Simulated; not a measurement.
C4H4ClNO2 at 2 levels of theory: results, times and hardware

C4H4ClNO2 (SMILES OCc1cnc(Cl)o1) has 12 atoms, and is taken here as neutral and with spin multiplicity 1. A run at the r²SCAN-D4/def2-SVP level (136 basis functions) finished in 1.7 s, on 4 threads of an Arm Neoverse V2. Every run below took under ten seconds.

Neighbour distances include: C–Cl 1.68 Å, C–O 1.34 to 1.41 Å, C–N 1.29 to 1.37 Å, C–C 1.36 to 1.49 Å. Single points, computed with an electronic-structure code. Hardware for each run: 4 threads of an Arm Neoverse V2.

Method     Basis                     Energy (hartree)  Wall time  Notes
r²SCAN-D4  def2-SVP (136 functions)  −819.56685        1.7 s      no search from other starts
HF         STO-3G (48 functions)     −807.91194        0.18 s

No cost ratio is given, since the runs differ in settings.

The r²SCAN-D4/def2-SVP run was launched with:
    dft run input.yaml --threads 4 --pin off --max-ram 7830MiB --events-out events.jsonl --progress --plain --runs-dir runs

Times are wall-clock times, each measured once on a host shared with other jobs, which makes it rough. The program was a development build of December 2026, and later builds may differ in speed. Unless noted, its times include a search for a lower state from other starts. Results belong to these settings; their convergence is not shown here.
